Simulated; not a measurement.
The cost of calculations on C2H5O3

C2H5O3 (SMILES CC([O])(O)O) has 10 atoms, and is taken here as neutral and with spin multiplicity 2. A run at the CCSD(T)/def2-SVP level (95 basis functions) needed 34 s, on 2 threads of an Arm Neoverse V2.

Neighbour distances: C–O 1.36 to 1.40 Å, C–C 1.54 Å, O–H 0.96 to 0.97 Å, C–H 1.10 Å. Single points, run with an electronic-structure code. Settings: unrestricted. Hardware for each run: 2 threads of an Arm Neoverse V2.

Method   Basis                       Energy (hartree)  Correlation energy (hartree)  Wall time  Notes
MP2      def2-TZVPP (225 functions)  −304.33537        −1.00428                      11 s       5 frozen orbitals
CCSD(T)  def2-SVP (95 functions)     −303.81781        −0.85309                      34 s       5 frozen orbitals

No ratio is drawn from the two times, since the runs differ in settings.

Another geometry was used too. Neighbour distances: C–O 1.27 to 1.40 Å, C–C 1.67 Å, O–H 0.96 to 0.97 Å, C–H 1.08 Å. Single point, computed with an electronic-structure code. Settings: def2-SVP (95 functions); unrestricted; no search from other starts. r²SCAN-D4 took 2.7 s on 2 threads of an Arm Neoverse V2. Result: energy −304.43528 hartree.

The CCSD(T)/def2-SVP run was launched with:
    dft run input.yaml --threads 2 --pin off --max-ram 4350MiB --events-out events.jsonl --progress --plain --runs-dir runs

Each time is the wall time of a single run on a host shared with other jobs, which makes it rough. The program was a development build of December 2026, and later builds may differ in speed. Unless noted, its times include a search for a lower state from other starts. Results belong to these settings; their convergence is not shown here.
